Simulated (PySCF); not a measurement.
# How long does TPSS take for CeH2?

CeH2 has 3 atoms, and is taken here as neutral and with spin multiplicity 1. A run at the TPSS level (41 basis functions) finished in 0.90 s in PySCF, on 2 threads of an Arm Neoverse V2, building on an earlier run. Every run below took under ten seconds.

Neighbour distances: Ce–H 2.23 Å. Single points with forces, run with PySCF 2.14.0. Settings: Ce lcecp-0-SVP with ECP48, H def2-SVP (41 functions); density fitting; 2 f electrons in the core, outside the multiplicity; started from an earlier run. Each one ran with 2 threads of an Arm Neoverse V2.
- TPSS: 0.90 s; energy −27.80326 hartree, HOMO–LUMO gap 2.51 eV, dipole 6.78 D
- HF: 0.30 s; energy −27.39026 hartree, HOMO–LUMO gap 7.81 eV, dipole 8.06 D

No ratio is drawn from the two times, because of a start from an earlier run.

The TPSS run was launched with `OMP_NUM_THREADS=2 python run.py`.

Times are wall-clock times, each measured once on a shared host, where other jobs can slow it. The results hold for the settings shown, and need not be converged.
